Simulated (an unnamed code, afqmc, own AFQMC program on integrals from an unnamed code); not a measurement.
# How long does CCSD(T) take for AlGeH2?

AlGeH2 has 4 atoms, and is taken here with a charge of +1 and with spin multiplicity 1. A run at the CCSD(T)/def2-QZVPP level (219 basis functions) took 9.0 s in the unnamed code, on one NVIDIA H100 GPU and 1 thread of an AMD EPYC 7R13 (Zen 3).

Neighbour distances: Al–Ge 2.43 Å, Ge–H 1.68 Å. Single points, computed with the unnamed code.

| Method | Basis | Energy (hartree) | Correlation energy (hartree) | Wall time | Hardware | Notes |
| --- | --- | --- | --- | --- | --- | --- |
| PBE | cc-pVDZ (55 functions) | −2319.82699 | – | 1.9 s | 1 thread, AMD EPYC 7B13 (Zen 3) | unrestricted |
| B97M-V | cc-pVDZ (55 functions) | −2319.82639 | – | 7.5 s | 1 thread, AMD EPYC 7B13 (Zen 3) | unrestricted |
| r²SCAN | cc-pVDZ (55 functions) | −2320.22900 | – | 15 s | 1 thread, Arm Neoverse V1 | unrestricted |
| HF | cc-pVDZ (55 functions) | −2318.10564 | – | 2.6 s | 1 thread, AMD EPYC 7B13 (Zen 3) | unrestricted |
| B3LYP | cc-pVDZ (55 functions) | −2320.34689 | – | 2.6 s | 1 thread, AMD EPYC 7B13 (Zen 3) | unrestricted |
| HSE06 | cc-pVDZ (55 functions) | −2319.89275 | – | 2.8 s | 1 thread, AMD EPYC 7B13 (Zen 3) | unrestricted |
| PBE0 | cc-pVDZ (55 functions) | −2319.89785 | – | 3.2 s | 1 thread, Arm Neoverse V1 | unrestricted |
| B2PLYP | cc-pVDZ (55 functions) | −2319.73732 | – | 4.3 s | 1 thread, AMD EPYC 7B13 (Zen 3) | 19 frozen orbitals; unrestricted |
| MP2 | cc-pVDZ (55 functions) | −2318.24694 | −0.14130 | 3.4 s | 1 thread, AMD EPYC 7B13 (Zen 3) | 14 frozen orbitals; unrestricted |
| RPA@PBE | cc-pVDZ (55 functions) | −2318.35810 | −0.28253 | 3.3 s | 1 thread, AMD EPYC 7B13 (Zen 3) | 19 frozen orbitals; unrestricted |
| CCSD(T) | cc-pVDZ (55 functions) | −2318.27784 | −0.17646 | 2.0 s | 1 thread, AMD EPYC 7B13 (Zen 3) | 19 frozen orbitals; also forces |
| CCSD(T) | def2-QZVPP (219 functions) | −2318.39720 | −0.20901 | 9.0 s | 1 × NVIDIA H100 + 1 thread, AMD EPYC 7R13 (Zen 3) | 19 frozen orbitals |
| CCSDT(Q) | cc-pVDZ (55 functions) | −2318.27963 | −0.17825 | 4.5 s | 1 thread, AMD EPYC 7B13 (Zen 3) | 19 frozen orbitals |

No ratio to PBE/cc-pVDZ is drawn for the higher levels, because of different hardware or settings or searches for a lower state. ⟨S²⟩ of the unrestricted determinant reaches 0.46, against 0.00 for a pure spin state. CCSDT(Q)/cc-pVDZ lies 1.79 millihartree below CCSD(T)/cc-pVDZ.

The geometry is the same as above. Single point, run with afqmc (an in-house AFQMC program). Settings: cc-pVDZ (55 functions); unrestricted; 8 correlated electrons; integrals made beforehand. AFQMC/CISD (phaseless, with the CISD trial state; statistical error 0.52 millihartree) result: energy −2318.27813 hartree.

The CCSD(T)/def2-QZVPP run was launched with `dft run in.yaml --threads 1 --pin off --events-out ev --progress --plain --max-ram 24576MiB --backend cuda --devices 0, --max-vram 18GiB`.

Each time is the wall time of a single run on a shared host, where other jobs can slow it. Other jobs may have used the GPU too. The times of the unnamed code are those of a development build of December 2026. Unless noted, its times include a search for a lower state from other starts. Results belong to these settings; their convergence is not shown here.
